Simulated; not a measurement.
The cost of calculations on AlNH4Cl

AlNH4Cl has 7 atoms, and is taken here as neutral and with spin multiplicity 2. A geometry optimisation at the BHLYP-D4/def2-SVP level (70 basis functions) needed 36 s, on 2 threads of an Arm Neoverse V1. Every run below took under a minute.

Neighbour distances at the start: Al–Cl 2.19 Å, Al–H 1.56 Å, N–H 1.02 to 1.03 Å. No bond of normal length joins AlH2Cl and NH2, which come within 2.93 Å. Geometry optimisation, computed with an electronic-structure code. Settings: def2-SVP (70 functions); unrestricted. BHLYP-D4 took 36 s on 2 threads of an Arm Neoverse V1. Result: energy −759.46726 hartree, dipole 3.71 D.

Neighbour distances at the start: Al–Cl 2.20 Å, Al–H 1.59 Å, N–H 1.04 Å. No bond of normal length joins AlH2Cl and NH2, which come within 2.93 Å. Geometry optimisation, computed with an electronic-structure code. Settings: 6-31G* (61 functions); unrestricted. PBE-D4 took 19 s on 1 thread of an Intel Xeon 6975P-C (Granite Rapids). Result: energy −759.31112 hartree, dipole 3.79 D.

The BHLYP-D4/def2-SVP run was launched with:
    dft run input.yaml --threads 2 --pin off --max-ram 3072MiB --backend cpu --events-out ev --progress --plain --runs-dir out

Times are wall-clock times, each measured once on a host shared with other jobs, which makes it rough. The times of the program are those of a development build of December 2026. Unless noted, its times include a search for a lower state from other starts. Results belong to these settings; their convergence is not shown here.
